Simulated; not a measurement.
# C6H5NSe: results and run times by method

C6H5NSe (SMILES Cc1cc[se]c1C#N) has 13 atoms, and is taken here as neutral and with spin multiplicity 1. A run at the CCSD(T)/def2-SVP level (155 basis functions) took 65 s, on 4 threads of an Arm Neoverse V1. Every run below took under five minutes.

Neighbour distances: C–Se 1.86 to 1.89 Å, C–N 1.18 Å, C–C 1.38 to 1.50 Å, C–H 1.10 to 1.11 Å. Single points, run with an electronic-structure code. Each run used 4 threads of an Arm Neoverse V1.

| Method | Basis | Energy (hartree) | Correlation energy (hartree) | Wall time | Notes |
| --- | --- | --- | --- | --- | --- |
| MP2 | def2-TZVPP (335 functions) | −2685.89699 | −1.42050 | 16 s | 16 frozen orbitals |
| CCSD(T) | def2-SVP (155 functions) | −2685.12798 | −1.26668 | 65 s | 16 frozen orbitals |

No cost ratio is given, since the runs differ in settings.

Another geometry was used too. Neighbour distances: C–Se 1.85 to 1.88 Å, C–N 1.15 Å, C–C 1.36 to 1.49 Å, C–H 1.08 to 1.09 Å. Single point, run with an electronic-structure code. Settings: def2-SVP (155 functions); no search from other starts. r²SCAN-D4 took 2.8 s on 4 threads of an Arm Neoverse V1. Result: energy −2687.25060 hartree.

The CCSD(T)/def2-SVP run was launched with `dft run input.yaml --threads 4 --pin off --max-ram 7830MiB --events-out events.jsonl --progress --plain --runs-dir runs`.

Each time is the wall time of a single run on a shared host, where other jobs can slow it. The times of the program are those of a development build of December 2026. Unless noted, its times include a search for a lower state from other starts. The results hold for the settings shown, and need not be converged.
